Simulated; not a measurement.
# Timings for Li4Al: revPBE0 and PBE0

Li4Al has 5 atoms, and is taken here as neutral and with spin multiplicity 4, which need not be its ground state. A geometry optimisation at the PBE0-D4/def2-TZVP level (93 basis functions) finished in 25 s, on 4 threads of an Arm Neoverse V2.

Neighbour distances at the start: Li–Al 2.66 to 2.76 Å, Li–Li 2.92 to 3.19 Å. Geometry optimisation, run with an electronic-structure code. Settings: def2-TZVP (93 functions); unrestricted; no search from other starts. PBE0-D4 took 25 s on 4 threads of an Arm Neoverse V2. Result: energy −272.27390 hartree, dipole 2.09 D.

The geometry is the same as at the start above. Single point with forces, run with an electronic-structure code. Settings: def2-mTZVPP (66 functions); unrestricted. revPBE0-D4 took 4.9 s on 4 threads of an Arm Neoverse V2. Result: energy −272.40711 hartree, dipole 2.18 D.

The PBE0-D4/def2-TZVP run was launched with `dft run in.yaml --threads 4 --pin off --events-out ev --progress --plain --max-ram 3916MiB`.

Times are wall-clock times, each measured once on a shared host, where other jobs can slow it. The times of the program are those of a development build of December 2026. Unless noted, its times include a search for a lower state from other starts. The results hold for the settings shown, and need not be converged.
